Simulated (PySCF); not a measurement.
# C5H10S at 3 levels of theory: results, times and hardware

C5H10S (SMILES C=C(C)CCS) has 16 atoms, and is taken here as neutral and with spin multiplicity 1. An NMR calculation at the PBE0/pcSseg-1 level (159 basis functions) took 14 s in PySCF, on 1 thread of an Intel Xeon 6975P-C (Granite Rapids). Every run below took under a minute.

Neighbour distances: C–S 1.83 Å, C–C 1.32 to 1.53 Å, S–H 1.33 Å, C–H 1.08 to 1.09 Å. NMR calculations, run with PySCF 2.14.0 (with in-house routines). Settings: density fitting. Each one ran with 1 thread of an Intel Xeon 6975P-C (Granite Rapids).

| Method | Basis | Mean C shielding (ppm) | Mean H shielding (ppm) | HOMO–LUMO gap (eV) | Wall time | Notes |
| --- | --- | --- | --- | --- | --- | --- |
| HCTH407 | pcSseg-1 (159 functions) | 111.4 | 28.87 | 4.66 | 22 s |  |
| PBE0 | pcSseg-1 (159 functions) | 113.0 | 28.95 | 6.88 | 14 s | also field gradients |
| ωB97X-D | Sadlej pVTZ (242 functions) | 124.9 | 29.26 | 9.48 | 28 s |  |

No ratio to HCTH407/pcSseg-1 is drawn for PBE0/pcSseg-1 or ωB97X-D, since the runs differ in settings.

Times are wall-clock times, each measured once on a shared host, where other jobs can slow it. Results belong to these settings; their convergence is not shown here.
